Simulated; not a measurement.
# What PBEsol and HSE06 cost for Ge5Si3O16

The system is a periodic cell of composition Ge5Si3O16. A run at the HSE06 level (72 atoms, 1×1×1 shifted k mesh) took 50 s, on one NVIDIA H100 GPU and 2 threads of an AMD EPYC 7R13 (Zen 3).

Cell: 72 atoms, space group P1, edges of 9.966, 9.952 and 11.142 Å, angles of 90°, 90° and 120°, 13.29 Å³ per atom. Single point with forces, populations, fields on a grid and analysis of states, run with an electronic-structure code. Settings: plane waves to 420 eV with PAW; a 1×1×1 shifted k mesh; no spin polarisation; symmetry off. HSE06 took 50 s on one NVIDIA H100 GPU and 2 threads of an AMD EPYC 7R13 (Zen 3). Result: gap 6.64 eV, largest force 0.434 eV/Å.

Starting cell: 72 atoms, space group P1, edges of 9.951, 9.951 and 11.191 Å, angles of 90°, 90° and 120°, 13.33 Å³ per atom. Relaxation of the atoms and part of the cell, run with an electronic-structure code. Further output: populations and fields on a grid. Settings: plane waves to 420 eV with PAW; a 1×1×1 shifted k mesh; no spin polarisation; symmetry off. PBEsol took 21 s on one NVIDIA H100 GPU and 2 threads of an AMD EPYC 7R13 (Zen 3). Result: relaxed volume 13.29 Å³/atom, gap 4.63 eV.

The HSE06 run was launched with `dft run in.yaml --threads 2 --pin off --max-ram 30400MiB --runs-dir r --events-out ev --progress --plain --backend cuda --devices 0, --max-vram 18GiB`.

Each time is the wall time of a single run on a shared host, where other jobs can slow it. Other jobs may have used the GPU too. The program was a development build of December 2026, and later builds may differ in speed. Gaps are read on the k mesh, which can miss the band edges. The 1×1×1 mesh is coarse, and a denser one would cost more. Results belong to these settings; their convergence is not shown here.
